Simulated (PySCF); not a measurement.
# C8H7N: results and run times by method

C8H7N (SMILES C#CCc1ccccn1) has 16 atoms, and is taken here as neutral and with spin multiplicity 1. An NMR calculation at the HSE06/6-31G* level (140 basis functions) finished in 33 s in PySCF, on 1 thread of an Intel Xeon Platinum 8488C (Sapphire Rapids). Every run below took under a minute.

Neighbour distances: C–N 1.32 Å, C–C 1.20 to 1.51 Å, C–H 1.05 to 1.10 Å. NMR calculations, computed with PySCF 2.14.0 (with in-house routines). Settings: density fitting. Each one ran with 1 thread of an Intel Xeon Platinum 8488C (Sapphire Rapids).

| Method | Basis | Mean C shielding (ppm) | Mean H shielding (ppm) | HOMO–LUMO gap (eV) | Wall time | Notes |
| --- | --- | --- | --- | --- | --- | --- |
| HSE06 | 6-31G* (140 functions) | 92.0 | 26.64 | 5.92 | 33 s | also field gradients |
| PBE0 | 6-31G* (140 functions) | 92.5 | 26.63 | 6.70 | 16 s |  |
| X3LYP | def2-SVP (161 functions) | 86.2 | 26.24 | 6.33 | 14 s | also field gradients |

No ratio to HSE06/6-31G* is drawn for PBE0/6-31G* or X3LYP/def2-SVP, since the runs differ in settings.

Times are wall-clock times, each measured once on a shared host, where other jobs can slow it. The results hold for the settings shown, and need not be converged.
